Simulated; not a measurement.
# ZrAl6: results and run times by method

ZrAl6 has 7 atoms, and is taken here with a charge of +1 and with spin multiplicity 4, which need not be its ground state. A run at the CCSD(T)/def2-SVP level (139 basis functions) took 59 s, on 4 threads of an Arm Neoverse V2, building on an earlier run. Every run below took under five minutes.

Neighbour distances: Zr–Al 2.65 to 2.75 Å, Al–Al 2.57 to 2.95 Å. Single points, run with an electronic-structure code. Settings: unrestricted; no search from other starts. Each run used 4 threads of an Arm Neoverse V2.

| Method | Basis | Energy (hartree) | Correlation energy (hartree) | Wall time | Notes |
| --- | --- | --- | --- | --- | --- |
| PBE-D4 | def2-TZVP (262 functions) | −1500.68938 | – | 16 s | core potential; started from an earlier run |
| r²SCAN-D4 | def2-TZVP (262 functions) | −1501.30607 | – | 94 s | core potential; started from an earlier run |
| HF | STO-3G (81 functions) | −4936.96057 | – | 3.5 s |  |
| PBE0-D4 | def2-TZVP (262 functions) | −1500.76161 | – | 1.7 min | core potential; started from an earlier run |
| ωB97X-V | def2-TZVP (262 functions) | −1501.07011 | – | 92 s | core potential; started from an earlier run |
| MP2 | def2-TZVP (262 functions) | −1498.44273 | −0.68579 | 57 s | 30 frozen orbitals; core potential; started from an earlier run |
| CCSD(T) | def2-SVP (139 functions) | −1497.92552 | −0.70386 | 59 s | 30 frozen orbitals; core potential; started from an earlier run |

No ratio to PBE-D4/def2-TZVP is drawn for the higher levels, because of different settings or a start from an earlier run. ⟨S²⟩ of the unrestricted determinant reaches 5.68, against 3.75 for a pure spin state. The T1 diagnostic reaches 0.099, so coupled cluster is less dependable here than usual.

The CCSD(T)/def2-SVP run was launched with `dft run in.yaml --threads 4 --pin off --events-out ev --progress --plain --max-ram 4787MiB`.

Times are wall-clock times, each measured once on a host shared with other jobs, which makes it rough. The times of the program are those of a development build of December 2026. The results hold for the settings shown, and need not be converged.
